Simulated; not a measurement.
How long does r²SCAN take for GaC4N2H4I3?

The system is a periodic cell of composition GaC4N2H4I3. A relaxation of cell and atoms at the r²SCAN level (28 atoms, 4×4×4 k mesh) needed 11 min, on 8 threads of an Arm Neoverse V2.

Starting cell: 28 atoms, space group P-1, edges of 7.188, 9.382 and 9.432 Å, angles of 60.9°, 79.7° and 88.3°, 19.49 Å³ per atom. Relaxations of cell and atoms, computed with an electronic-structure code. Settings: a 4×4×4 k mesh; no spin polarisation. Hardware for each run: 8 threads of an Arm Neoverse V2.

Method  Basis        Relaxed volume (Å³/atom)  Gap (eV)  Wall time  Notes
LDA     PAW, 420 eV  17.65                     2.01      8.2 min
PBEsol  PAW, 420 eV  20.42                     2.19      9.8 min
r²SCAN  PAW, 500 eV  20.80                     2.56      11 min     also fields on a grid

No ratio to LDA is drawn for r²SCAN, since the runs differ in settings.

The r²SCAN run was launched with:
    dft run input.yaml --threads 8 --pin off --max-ram 22528MiB --backend cpu --events-out ev --progress --plain --runs-dir out

Times are wall-clock times, each measured once on a shared host, where other jobs can slow it. The times of the program are those of a development build of December 2026. Gaps are read on the k mesh, which can miss the band edges. The results hold for the settings shown, and need not be converged.
